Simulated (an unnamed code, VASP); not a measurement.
# Timings for Rb2PdI5: r²SCAN

The system is a supercell of composition Rb2PdI5. A relaxation of the atoms at the r²SCAN level (8 atoms, 3×3×3 shifted k mesh) needed 13 min in the unnamed code, on 2 threads of an Intel Xeon Platinum 8559C (Emerald Rapids), building on an earlier run.

Starting cell: 8 atoms, edges of 8.032, 8.032 and 7.980 Å, angles of 60.4°, 60° and 60.2°, 45.72 Å³ per atom. Relaxation of the atoms, computed with the unnamed code. Further output: DOS, populations and fields on a grid. Settings: plane waves to 500 eV with PAW; a 3×3×3 shifted k mesh; spin-polarised; started from an earlier run. r²SCAN took 13 min on 2 threads of an Intel Xeon Platinum 8559C (Emerald Rapids). Result: no gap, net moment 0.74 μB.

Another structure of this composition: 8 atoms, edges of 7.822, 8.049 and 7.730 Å, angles of 59.9°, 61.6° and 58.3°, 42.87 Å³ per atom. Single point with forces, stress, populations and fields on a grid, computed with VASP 6.6.1. Settings: plane waves to 400 eV with PAW (I, Pd, Rb_sv); a 3×3×3 shifted k mesh; spin-polarised; PBE+U (U = 2.7 eV on Pd). Result: no gap, pressure 1.0 GPa, largest force 1.385 eV/Å, net moment 0.88 μB.

The forces show that the atoms are well away from equilibrium.

The r²SCAN run was launched with `dft run input.yaml --threads 2 --pin off --max-ram 4096MiB --backend cpu --events-out ev --progress --plain --runs-dir out`.

Each time is the wall time of a single run on a shared host, where other jobs can slow it. The times of the unnamed code are those of a development build of December 2026. The results hold for the settings shown, and need not be converged.
